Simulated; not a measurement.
The cost of calculations on SiPH5O

SiPH5O (SMILES OP[SiH3]) has 8 atoms, and is taken here as neutral and with spin multiplicity 1. A run at the CCSD(T)/def2-TZVPP level (185 basis functions) finished in 21 s, on 2 threads of an Intel Xeon at 2.6 GHz. Every run below took under a minute.

Neighbour distances include: Si–P 2.26 Å, P–O 1.67 Å, P–H 1.43 Å, Si–H 1.49 Å. Single points, computed with an electronic-structure code. Each run used 2 threads of an Intel Xeon at 2.6 GHz.

Method      Basis                       Energy (hartree)  Correlation energy (hartree)  HOMO–LUMO gap (eV)  Dipole (D)  Wall time  Notes
LDA         def2-TZVPP (185 functions)  −706.13080        –                             4.24                –           1.0 s
BLYP-D4     def2-TZVPP (185 functions)  −709.11981        –                             4.33                –           1.6 s
B97M-V      def2-TZVPP (185 functions)  −708.94607        –                             4.89                –           5.5 s
r²SCAN-D4   def2-TZVPP (185 functions)  −709.03999        –                             4.86                0.81        2.8 s      also forces
HSE06-D4    def2-TZVPP (185 functions)  −708.78304        –                             5.63                –           2.3 s
PBE0-D4     def2-TZVPP (185 functions)  −708.80069        –                             6.41                –           2.0 s
r²SCAN0-D4  def2-TZVPP (185 functions)  −709.02033        –                             6.72                –           3.0 s
B2PLYP      def2-TZVPP (185 functions)  −708.83339        –                             –                   –           3.5 s      11 frozen orbitals
MP2         def2-QZVPP (347 functions)  −708.09530        −0.56624                      –                   –           12 s       11 frozen orbitals
RPA@PBE     def2-TZVPP (185 functions)  −708.37461        −0.91596                      –                   –           3.0 s      11 frozen orbitals
CCSD(T)     def2-TZVPP (185 functions)  −708.09412        −0.58823                      –                   –           21 s       11 frozen orbitals

On like hardware and at like settings, B2PLYP/def2-TZVPP took about 3.5 times as long as LDA/def2-TZVPP, RPA@PBE/def2-TZVPP about 3.0 times and CCSD(T)/def2-TZVPP about 21 times. No ratio to LDA/def2-TZVPP is drawn for r²SCAN-D4/def2-TZVPP or MP2/def2-QZVPP, since the runs differ in settings.

The CCSD(T)/def2-TZVPP run was launched with:
    dft run in.yaml --threads 2 --pin off --events-out ev --progress --plain --max-ram 4352MiB

Times are wall-clock times, each measured once on a host shared with other jobs, which makes it rough. The program was a development build of December 2026, and later builds may differ in speed. Unless noted, its times include a search for a lower state from other starts. Results belong to these settings; their convergence is not shown here.
